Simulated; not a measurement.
# Timings for C17H13F9O3S2: PBE and PBE0

C17H13F9O3S2 (SMILES C[S+](c1ccccc1)c1ccccc1.O=S(=O)([O-])C(F)(F)C(F)(F)C(F)(F)C(F)(F)F) has 44 atoms, and is taken here as neutral and with spin multiplicity 3, which need not be its ground state. A run at the PBE0-D4/def2-TZVP level (1051 basis functions) finished in 19 s, on one NVIDIA H100 GPU and 2 threads of an AMD EPYC 7R13 (Zen 3). Every run below took under a minute.

Neighbour distances include: S–O 1.46 to 1.50 Å, C–S 1.78 to 1.87 Å, C–F 1.33 to 1.36 Å, C–C 1.40 to 1.55 Å. No bond of normal length joins C13H13S and C4F9O3S, which come within 2.38 Å. Single points, computed with an electronic-structure code. Settings: def2-TZVP (1051 functions); unrestricted; no search from other starts; density fitting. Each run used one NVIDIA H100 GPU and 2 threads of an AMD EPYC 7R13 (Zen 3).
- PBE-D4 (started from an earlier run): 23 s; energy −2574.68956 hartree
- PBE0-D4: 19 s; energy −2574.76091 hartree

No ratio is drawn from the two times, since the runs differ in settings.

The PBE0-D4 run was launched with `dft run in.yaml --threads 2 --pin off --events-out ev --progress --plain --max-ram 22528MiB --backend cuda --devices 0, --max-vram 18GiB`.

Each time is the wall time of a single run on a host shared with other jobs, which makes it rough. Other jobs may have used the GPU too. The program was a development build of December 2026, and later builds may differ in speed. The results hold for the settings shown, and need not be converged.
